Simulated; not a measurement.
How long does CCSD(T) take for C4CuO4?

C4CuO4 has 9 atoms, and is taken here with a charge of +1 and with spin multiplicity 1. A run at the CCSD(T)/def2-SVP level (143 basis functions) took 66 s, on 4 threads of an Arm Neoverse N1, building on an earlier run. Every run below took under five minutes.

Neighbour distances: Cu–C 2.00 Å, C–O 1.12 Å. Single points, computed with an electronic-structure code. Settings: no search from other starts. Each one ran with 4 threads of an Arm Neoverse N1.

Method     Basis                      Energy (hartree)  Correlation energy (hartree)  HOMO–LUMO gap (eV)  Wall time  Notes
PBE-D4     def2-TZVP (293 functions)  −2093.10604       –                             4.85                5.0 s      started from an earlier run
r²SCAN-D4  def2-TZVP (293 functions)  −2093.58925       –                             5.21                11 s       started from an earlier run
HF         STO-3G (58 functions)      −2064.98669       –                             6.60                0.85 s
BHLYP-D4   def2-TZVP (293 functions)  −2093.52226       –                             10.33               12 s       started from an earlier run
HSE06-D4   def2-TZVP (293 functions)  −2093.04573       –                             6.73                10 s       started from an earlier run
ωB97M-V    def2-TZVP (293 functions)  −2093.64025       –                             12.25               26 s       started from an earlier run
MP2        def2-TZVP (293 functions)  −2091.80289       −1.92240                      –                   12 s       17 frozen orbitals; started from an earlier run
RPA@PBE    def2-TZVP (293 functions)  −2092.48683       −2.76083                      –                   17 s       17 frozen orbitals; started from an earlier run
CCSD(T)    def2-SVP (143 functions)   −2090.66133       −1.56049                      –                   66 s       17 frozen orbitals; started from an earlier run

No ratio to PBE-D4/def2-TZVP is drawn for the higher levels, because of different settings or a start from an earlier run.

The CCSD(T)/def2-SVP run was launched with:
    dft run in.yaml --threads 4 --pin off --events-out ev --progress --plain --max-ram 4787MiB

Each time is the wall time of a single run on a host shared with other jobs, which makes it rough. The program was a development build of December 2026, and later builds may differ in speed. The results hold for the settings shown, and need not be converged.
